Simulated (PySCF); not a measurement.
# C3H9Yb: results and run times by method

C3H9Yb has 13 atoms, and is taken here as neutral and with spin multiplicity 1. A run at the PBE0 level (120 basis functions) finished in 15 s in PySCF, on 2 threads of an Arm Neoverse V1, building on an earlier run.

Neighbour distances: Yb–C 2.32 Å, C–H 1.11 Å. Single points with forces, computed with PySCF 2.14.0. Settings: Yb lcecp-1-SVP with ECP59, C def2-SVP, H def2-SVP (120 functions); density fitting; 13 f electrons in the core, outside the multiplicity; started from an earlier run. Hardware for each run: 2 threads of an Arm Neoverse V1.

| Method | Energy (hartree) | HOMO–LUMO gap (eV) | Dipole (D) | Wall time |
| --- | --- | --- | --- | --- |
| BP86 | −159.07002 | 2.83 | 3.76 | 15 s |
| M06-L | −159.00716 | 3.89 | 4.53 | 21 s |
| CAM-B3LYP | −158.90156 | 6.56 | 4.35 | 15 s |
| PBE0 | −158.85359 | 4.61 | 4.21 | 15 s |

No ratio to BP86 is drawn for M06-L, CAM-B3LYP or PBE0, because of a start from an earlier run.

The PBE0 run was launched with `OMP_NUM_THREADS=2 python run.py`.

Times are wall-clock times, each measured once on a host shared with other jobs, which makes it rough. The results hold for the settings shown, and need not be converged.
